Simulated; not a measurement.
# C6H13CuN2 at 9 levels of theory: results, times and hardware

C6H13CuN2 has 22 atoms, and is taken here as neutral and with spin multiplicity 1. A run at the CCSD(T)/def2-TZVPP level (494 basis functions) needed 2.5 min, on one NVIDIA H100 GPU and 2 threads of an AMD EPYC 7R13 (Zen 3), building on an earlier run. Every run below took under five minutes.

Neighbour distances include: Cu–N 2.00 to 2.01 Å, Cu–C 1.99 to 2.41 Å, C–N 1.34 to 1.44 Å, C–C 1.41 to 1.51 Å. Single points, run with an electronic-structure code. Settings: no search from other starts. Hardware for each run: one NVIDIA H100 GPU and 2 threads of an AMD EPYC 7R13 (Zen 3).

| Method | Basis | Energy (hartree) | Correlation energy (hartree) | HOMO–LUMO gap (eV) | Dipole (D) | Wall time | Notes |
| --- | --- | --- | --- | --- | --- | --- | --- |
| PBE-D4 | def2-TZVP (371 functions) | −1985.95816 | – | 2.62 | 0.18 | 2.6 s | started from an earlier run; also forces |
| r²SCAN | def2-mTZVP (224 functions) | −1986.37584 | – | – | 0.18 | 13 s | also forces |
| CAM-B3LYP-D4 | def2-TZVP (371 functions) | −1986.55331 | – | 6.98 | – | 2.4 s | started from an earlier run |
| HSE06-D4 | def2-TZVP (371 functions) | −1985.95152 | – | 3.84 | – | 2.4 s | started from an earlier run |
| PBE0-D4 | def2-TZVP (371 functions) | −1985.97570 | – | 4.61 | – | 2.2 s | started from an earlier run |
| PBE-QIDH | def2-TZVP (371 functions) | −1985.61533 | – | – | – | 3.1 s | 17 frozen orbitals; started from an earlier run |
| MP2 | def2-TZVP (371 functions) | −1984.58580 | −1.90705 | – | – | 4.2 s | 17 frozen orbitals; started from an earlier run |
| RPA@PBE | def2-TZVP (371 functions) | −1985.42679 | −2.87926 | – | – | 4.5 s | 17 frozen orbitals; started from an earlier run |
| CCSD(T) | def2-TZVPP (494 functions) | −1984.76944 | −2.08471 | – | – | 2.5 min | 17 frozen orbitals; started from an earlier run |

No ratio to PBE-D4/def2-TZVP is drawn for the higher levels, since the runs differ in settings.

The CCSD(T)/def2-TZVPP run was launched with `dft run in.yaml --threads 2 --pin off --events-out ev --progress --plain --max-ram 22528MiB --backend cuda --devices 0, --max-vram 18GiB`.

Times are wall-clock times, each measured once on a shared host, where other jobs can slow it. Other jobs may have used the GPU too. The program was a development build of December 2026, and later builds may differ in speed. The results hold for the settings shown, and need not be converged.
